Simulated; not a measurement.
# The cost of calculations on K2SbF5

The system is a crystal of composition K2SbF5. A run at the HSE06 level (16 atoms, 4×4×2 k mesh) took 4.4 min, on 6 threads of an Intel Xeon Platinum 8375C (Ice Lake). Every run below took under five minutes.

Cell: 16 atoms, space group Cmcm, edges of 7.331, 7.331 and 6.551 Å, angles of 90°, 90° and 129.8°, 16.92 Å³ per atom. Single points with forces, stress, DOS, Bader charges, populations and fields on a grid, run with an electronic-structure code. Settings: no spin polarisation. Each one ran with 6 threads of an Intel Xeon Platinum 8375C (Ice Lake).

| Method | Basis | k mesh | Gap (eV) | Pressure (GPa) | Largest force (eV/Å) | Wall time | Notes |
| --- | --- | --- | --- | --- | --- | --- | --- |
| r²SCAN | PAW (an earlier set), 500 eV | 6×6×4 | 5.30 | 0.0 | 0.002 | 58 s | also bands on a path |
| HSE06 | PAW (an earlier set), 420 eV | 4×4×2 | 6.20 | 0.9 | 0.333 | 4.4 min | also bands on a path |
| PBE0 | PAW (an earlier set), 420 eV | 4×4×2 | 6.95 | 0.8 | 0.320 | 1.9 min |  |

No ratio to r²SCAN is drawn for HSE06 or PBE0, since the runs differ in settings.

Starting cell: 16 atoms, space group Cmcm, edges of 7.531, 7.531 and 6.510 Å, angles of 90°, 90° and 130.8°, 17.45 Å³ per atom. Relaxation of cell and atoms, computed with an electronic-structure code. Settings: plane waves to 500 eV with PAW (an earlier set); a 4×4×4 k mesh; no spin polarisation. r²SCAN took 1.7 min on 6 threads of an Intel Xeon Platinum 8375C (Ice Lake). Result: relaxed volume 16.92 Å³/atom, gap 5.31 eV.

The HSE06 run was launched with `dft run input.yaml --threads 6 --pin off --max-ram 14336MiB --backend cpu --events-out ev --progress --plain --runs-dir out`.

Times are wall-clock times, each measured once on a shared host, where other jobs can slow it. The program was a development build of December 2026, and later builds may differ in speed. Gaps are read on the k mesh, which can miss the band edges. The results hold for the settings shown, and need not be converged.
